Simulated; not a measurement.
Li64O32F: results and run times by method

The system is a supercell of composition Li64O32F with a charge of −1 per cell. A run at the HSE06 level (97 atoms, 1×1×1 shifted k mesh) finished in 12 s, on one NVIDIA GB200 GPU and 8 threads of an Arm Neoverse V2. Every run below took under a minute.

Cell: 97 atoms, edges of 9.160 Å, angles of 90°, 7.92 Å³ per atom. Single points with forces, populations and analysis of states, computed with an electronic-structure code. Settings: a 1×1×1 shifted k mesh; no spin polarisation; symmetry off. Each run used one NVIDIA GB200 GPU and 8 threads of an Arm Neoverse V2.

Method  Basis        Gap (eV)  Largest force (eV/Å)  Wall time
r²SCAN  PAW, 500 eV  6.25      0.060                 3.9 s
HSE06   PAW, 420 eV  7.21      0.056                 12 s

No cost ratio is given, since the runs differ in settings.

The HSE06 run was launched with:
    dft run in.yaml --threads 8 --pin off --max-ram 118750MiB --runs-dir r --events-out ev --progress --plain --backend cuda --devices 0, --max-vram 170GiB

Each time is the wall time of a single run on a shared host, where other jobs can slow it. Other jobs may have used the GPU too. The program was a development build of December 2026, and later builds may differ in speed. Gaps lie between the cell's highest filled and lowest empty level on the k mesh. The results hold for the settings shown, and need not be converged.
